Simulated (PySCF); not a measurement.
# Timings for C5H12Si: KT3 and PBE0

C5H12Si (SMILES CC=C(C)C[SiH3]) has 18 atoms, and is taken here as neutral and with spin multiplicity 1. An NMR calculation at the PBE0/pcSseg-1 level (169 basis functions) finished in 46 s in PySCF, on 1 thread of an Intel Xeon at 2.5 GHz. Every run below took under five minutes.

Neighbour distances: Si–C 1.90 Å, C–C 1.34 to 1.51 Å, Si–H 1.49 to 1.50 Å, C–H 1.10 Å. NMR calculations, run with PySCF 2.14.0 (with in-house routines). Settings: pcSseg-1 (169 functions); density fitting. Each one ran with 1 thread of an Intel Xeon at 2.5 GHz.
- KT3: 72 s; mean C shielding 120.8 ppm, mean H shielding 28.84 ppm, HOMO–LUMO gap 4.84 eV
- PBE0 (continuum solvent, water): 46 s; mean C shielding 119.1 ppm, mean H shielding 28.70 ppm, HOMO–LUMO gap 6.82 eV

No ratio is drawn from the two times, since the runs differ in settings.

Each time is the wall time of a single run on a shared host, where other jobs can slow it. The results hold for the settings shown, and need not be converged.
